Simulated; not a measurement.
# Timings for Zn27S26: PBE, HSE06 and more

The system is a supercell of composition Zn27S26. A run at the HSE06 level (53 atoms, 1×1×1 shifted k mesh) needed 25 s, on one NVIDIA H100 GPU and 2 threads of an AMD EPYC 7R13 (Zen 3). Every run below took under a minute.

Cell: 53 atoms, edges of 11.548 Å, angles of 60°, 20.54 Å³ per atom. Single points with forces, computed with an electronic-structure code. Settings: no spin polarisation. Hardware for each run: one NVIDIA H100 GPU and 2 threads of an AMD EPYC 7R13 (Zen 3).
- PBE (plane waves to 420 eV with PAW (an earlier set); 2×2×2 shifted mesh): 3.4 s; gap 1.98 eV, largest force 0.135 eV/Å
- r²SCAN (plane waves to 500 eV with PAW (an earlier set); 1×1×1 shifted mesh): 2.6 s; gap 3.01 eV, largest force 0.085 eV/Å
- HSE06 (plane waves to 420 eV with PAW (an earlier set); 1×1×1 shifted mesh): 25 s; gap 3.47 eV, largest force 0.066 eV/Å

No ratio to PBE is drawn for r²SCAN or HSE06, since the runs differ in settings.

Times are wall-clock times, each measured once on a host shared with other jobs, which makes it rough. Other jobs may have used the GPU too. The times of the program are those of a development build of December 2026. Gaps lie between the cell's highest filled and lowest empty level on the k mesh. The results hold for the settings shown, and need not be converged.
